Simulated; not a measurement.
# C2H2LiNaSi: results and run times by method

C2H2LiNaSi has 7 atoms, and is taken here as neutral and with spin multiplicity 1. A run at the r²SCAN-D4/def2-SVP level (80 basis functions) needed 1.5 s, on 2 threads of an Arm Neoverse V2. Every run below took under ten seconds.

Neighbour distances include: Si–C 1.88 Å, Li–Si 2.44 Å, Na–Li 2.59 Å, C–C 1.33 Å. Single points, computed with an electronic-structure code. Each run used 2 threads of an Arm Neoverse V2.
- r²SCAN-D4 (def2-SVP, 80 functions; no search from other starts): 1.5 s; energy −536.27912 hartree
- HF (STO-3G, 35 functions): 0.12 s; energy −528.68281 hartree

No cost ratio is given, since the runs differ in settings.

The r²SCAN-D4/def2-SVP run was launched with `dft run input.yaml --threads 2 --pin off --max-ram 4350MiB --events-out events.jsonl --progress --plain --runs-dir runs`.

Each time is the wall time of a single run on a host shared with other jobs, which makes it rough. The times of the program are those of a development build of December 2026. Unless noted, its times include a search for a lower state from other starts. Results belong to these settings; their convergence is not shown here.
